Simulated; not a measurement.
# The cost of calculations on C2H3AlSi

C2H3AlSi has 7 atoms, and is taken here as neutral and with spin multiplicity 1. A run at the CCSD(T)/def2-TZVPP level (188 basis functions) finished in 15 s, on 2 threads of an Arm Neoverse V1. Every run below took under a minute.

Neighbour distances include: Al–Si 2.41 Å, Si–C 1.86 Å, Al–C 1.97 to 2.06 Å, C–C 1.26 Å. Single points, computed with an electronic-structure code. Settings: def2-TZVPP (188 functions). Each run used 2 threads of an Arm Neoverse V1.

| Method | Energy (hartree) | Correlation energy (hartree) | HOMO–LUMO gap (eV) | Wall time | Notes |
| --- | --- | --- | --- | --- | --- |
| PBE-D4 | −609.48321 | – | – | 2.2 s |  |
| r²SCAN-D4 | −609.76835 | – | – | 4.7 s |  |
| B3LYP-D4 | −609.92010 | – | – | 2.6 s |  |
| PBE0-D4 | −609.53638 | – | 5.25 | 3.1 s |  |
| ωB97M-V | −609.80051 | – | – | 9.5 s |  |
| CCSD(T) | −608.81014 | −0.54393 | – | 15 s | 12 frozen orbitals |

At the same numerical settings on the same kind of machine, r²SCAN-D4 took about 2.1 times as long as PBE-D4, ωB97M-V about 4.3 times and CCSD(T) about 6.6 times.

The CCSD(T) run was launched with `dft run in.yaml --threads 2 --pin off --events-out ev --progress --plain --max-ram 4352MiB`.

Times are wall-clock times, each measured once on a shared host, where other jobs can slow it. The program was a development build of December 2026, and later builds may differ in speed. Unless noted, its times include a search for a lower state from other starts. Results belong to these settings; their convergence is not shown here.
